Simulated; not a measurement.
# How long does HSE06 take for AlSi11O23?

The system is a supercell of composition AlSi11O23 with a charge of +1 per cell. A run at the HSE06 level (35 atoms, 1×1×1 shifted k mesh) finished in 16 s, on 8 threads of an AMD EPYC 7R43 (Zen 3), building on an earlier run.

Cell: 35 atoms, edges of 7.454, 7.454 and 10.042 Å, angles of 70.3°, 70.3° and 71.4°, 13.75 Å³ per atom. Single points with forces, computed with an electronic-structure code. Settings: a 1×1×1 shifted k mesh; no spin polarisation. Hardware for each run: 8 threads of an AMD EPYC 7R43 (Zen 3).

| Method | Basis | Gap (eV) | Largest force (eV/Å) | Wall time | Notes |
| --- | --- | --- | --- | --- | --- |
| PBE | PAW (an earlier set), 550 eV | 5.08 | 0.014 | 3.0 s |  |
| r²SCAN | PAW (an earlier set), 500 eV | 5.76 | 0.448 | 4.0 s |  |
| HSE06 | PAW (an earlier set), 420 eV | 6.92 | 0.549 | 16 s | started from an earlier run; also populations and analysis of states |

No ratio to PBE is drawn for r²SCAN or HSE06, since the runs differ in settings.

The HSE06 run was launched with `dft run input.yaml --threads 8 --pin off --max-ram 19783MiB --backend cpu --events-out ev --progress --plain --runs-dir out`.

Times are wall-clock times, each measured once on a host shared with other jobs, which makes it rough. The times of the program are those of a development build of December 2026. Gaps lie between the cell's highest filled and lowest empty level on the k mesh. The 1×1×1 mesh is coarse, and a denser one would cost more. The results hold for the settings shown, and need not be converged.
